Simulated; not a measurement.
How long does PBE0 take for C8H14?

C8H14 (SMILES C=C1CCC(C)CC1) has 22 atoms, and is taken here as neutral and with spin multiplicity 1. A run at the PBE0-D4/def2-TZVP level (332 basis functions) finished in 19 s, on 2 threads of an AMD EPYC 7R43 (Zen 3). Every run below took under a minute.

Neighbour distances: C–C 1.32 to 1.54 Å, C–H 1.08 to 1.10 Å. Single points, run with an electronic-structure code. Each one ran with 2 threads of an AMD EPYC 7R43 (Zen 3).

Method     Basis                     Energy (hartree)  HOMO–LUMO gap (eV)  Wall time  Notes
r²SCAN-D4  def2-SVP (182 functions)  −312.84347        5.76                5.1 s      no search from other starts
HF         STO-3G (54 functions)     −307.41093        –                   0.71 s

No ratio is drawn from the two times, since the runs differ in settings.

Another geometry was used too. Neighbour distances: C–C 1.34 to 1.55 Å, C–H 1.09 to 1.11 Å. Single point, computed with an electronic-structure code. Settings: def2-TZVP (332 functions). PBE0-D4 took 19 s on 2 threads of an AMD EPYC 7R43 (Zen 3). Result: energy −313.00641 hartree.

The PBE0-D4/def2-TZVP run was launched with:
    dft run input.yaml --threads 2 --pin off --max-ram 5220MiB --events-out events.jsonl --progress --plain --runs-dir runs

Times are wall-clock times, each measured once on a host shared with other jobs, which makes it rough. The program was a development build of December 2026, and later builds may differ in speed. Unless noted, its times include a search for a lower state from other starts. Results belong to these settings; their convergence is not shown here.
